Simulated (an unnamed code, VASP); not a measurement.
# NiAl32O48: results and run times by method

The system is a supercell of composition NiAl32O48 with a charge of +1 per cell. A run at the HSE06 level (81 atoms, 1×1×1 k mesh) needed 3.2 min in the unnamed code, on 8 threads of an Arm Neoverse V2.

Cell: 81 atoms, edges of 10.361 Å, angles of 55.3°, 8.65 Å³ per atom. Single points with forces, computed with the unnamed code. Settings: spin-polarised; total moment held. Hardware for each run: 8 threads of an Arm Neoverse V2.

| Method | Basis | k mesh | Gap (eV) | Largest force (eV/Å) | Net moment (μB) | Wall time |
| --- | --- | --- | --- | --- | --- | --- |
| PBE | PAW (an earlier set), 420 eV | 1×1×1 shifted | 0.41 | 0.026 | 1.00 | 19 s |
| r²SCAN | PAW (an earlier set), 500 eV | 1×1×1 | 1.28 | 0.161 | 1.00 | 21 s |
| HSE06 | PAW (an earlier set), 420 eV | 1×1×1 | 3.86 | 0.285 | 1.00 | 3.2 min |

No ratio to PBE is drawn for r²SCAN or HSE06, since the runs differ in settings.

The cell is the same as above. Single points with forces, stress and populations, computed with VASP 6.6.1. Settings: a 1×1×1 k mesh; spin-polarised; total moment held. Hardware for each run: one NVIDIA H100 GPU and 1 MPI rank on an AMD EPYC 7R13 (Zen 3).

| Method | Basis | Largest force (eV/Å) | Net moment (μB) | Notes |
| --- | --- | --- | --- | --- |
| PBE | PAW (Al, Ni, O), 520 eV | 0.015 | 1.00 |  |
| r²SCAN | PAW (Al, Ni, O), 580 eV | 0.146 | 1.00 | also fields on a grid |

The HSE06 run was launched with `dft run input.yaml --threads 8 --pin off --max-ram 19783MiB --backend cpu --events-out ev --progress --plain --runs-dir out`.

Times are wall-clock times, each measured once on a host shared with other jobs, which makes it rough. Other jobs may have used the GPU too. The unnamed code was a development build of December 2026, and later builds may differ in speed. With spin, its times can include a search for a lower state. Gaps lie between the cell's highest filled and lowest empty level on the k mesh. The 1×1×1 mesh is coarse, and a denser one would cost more. Some runs may not have reached the lowest state. The results hold for the settings shown, and need not be converged.
